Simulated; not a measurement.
# NaMg15O16 at 3 levels of theory: results, times and hardware

The system is a supercell of composition NaMg15O16 with a charge of −1 per cell. A run at the HSE06 level (32 atoms, 1×1×1 shifted k mesh) finished in 16 s, on 8 threads of an Arm Neoverse V2, building on an earlier run. Every run below took under a minute.

Cell: 32 atoms, edges of 7.369 Å, angles of 109.5°, 9.63 Å³ per atom. Single points with forces, computed with an electronic-structure code. Settings: a 1×1×1 shifted k mesh; no spin polarisation.

| Method | Basis | Gap (eV) | Largest force (eV/Å) | Wall time | Hardware | Notes |
| --- | --- | --- | --- | --- | --- | --- |
| PBE | PAW (an earlier set), 550 eV | 7.10 | 0.001 | 4.2 s | 1 × NVIDIA H100 + 2 threads, AMD EPYC 7R13 (Zen 3) |  |
| r²SCAN | PAW (an earlier set), 500 eV | 8.01 | 0.029 | 11 s | 1 × NVIDIA H100 + 2 threads, AMD EPYC 7R13 (Zen 3) |  |
| HSE06 | PAW (an earlier set), 420 eV | 8.97 | 0.067 | 16 s | 8 threads, Arm Neoverse V2 | started from an earlier run; also populations and analysis of states |
| HSE06 | PAW (an earlier set), 420 eV | 8.97 | 0.067 | 16 s | 1 × NVIDIA H100 + 2 threads, AMD EPYC 7R13 (Zen 3) | started from an earlier run; also populations and analysis of states |

No ratio to PBE is drawn for r²SCAN, HSE06 (CPU) or HSE06 (GPU), since the runs differ in hardware or settings.

The HSE06 (CPU) run was launched with `dft run input.yaml --threads 8 --pin off --max-ram 19783MiB --backend cpu --events-out ev --progress --plain --runs-dir out`.

Times are wall-clock times, each measured once on a shared host, where other jobs can slow it. Other jobs may have used the GPU too. The times of the program are those of a development build of December 2026. Gaps lie between the cell's highest filled and lowest empty level on the k mesh. The 1×1×1 mesh is coarse, and a denser one would cost more. The results hold for the settings shown, and need not be converged.
